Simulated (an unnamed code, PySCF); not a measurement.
# C9H7: results and run times by method

C9H7 (SMILES C#C[CH+]c1ccccc1) has 16 atoms, and is taken here with a charge of +1 and with spin multiplicity 1. A run at the CCSD(T)/def2-SVP level (161 basis functions) finished in 62 s in the unnamed code, on 4 threads of an Arm Neoverse V1.

Neighbour distances: C–C 1.21 to 1.43 Å, C–H 1.05 to 1.09 Å. TDDFT calculations with polarisability, computed with PySCF 2.14.0 (with in-house routines). Settings: def2-SVPD (236 functions); density fitting. Hardware for each run: 1 thread of an AMD EPYC 7B13 (Zen 3).
- OPBE (1 singlet; continuum solvent, dimethylsulfoxide): lowest singlet excitation 2.44 eV, HOMO–LUMO gap 2.11 eV
- PBE0 (6 singlets and 2 triplets; also fields on a grid): lowest singlet excitation 2.79 eV, HOMO–LUMO gap 3.69 eV

Another geometry was used too. Neighbour distances: C–C 1.22 to 1.43 Å, C–H 1.08 to 1.10 Å. Single points, computed with the unnamed code. Each run used 4 threads of an Arm Neoverse V1.
- MP2 (def2-TZVPP, 377 functions; 9 frozen orbitals): 15 s; energy −346.04664 hartree, correlation energy −1.36422 hartree
- CCSD(T) (def2-SVP, 161 functions; 9 frozen orbitals): 62 s; energy −345.54481 hartree, correlation energy −1.23947 hartree

No cost ratio is given, since the runs differ in settings.

Another geometry was used too. Neighbour distances: C–C 1.21 to 1.43 Å, C–H 1.06 to 1.09 Å. Single point, run with the unnamed code. Settings: def2-SVP (161 functions); no search from other starts. r²SCAN-D4 took 2.3 s on 4 threads of an Arm Neoverse V1. Result: energy −346.35094 hartree.

The CCSD(T)/def2-SVP run was launched with `dft run input.yaml --threads 4 --pin off --max-ram 7830MiB --events-out events.jsonl --progress --plain --runs-dir runs`.

Times are wall-clock times, each measured once on a shared host, where other jobs can slow it. The unnamed code was a development build of December 2026, and later builds may differ in speed. Unless noted, its times include a search for a lower state from other starts. The results hold for the settings shown, and need not be converged.
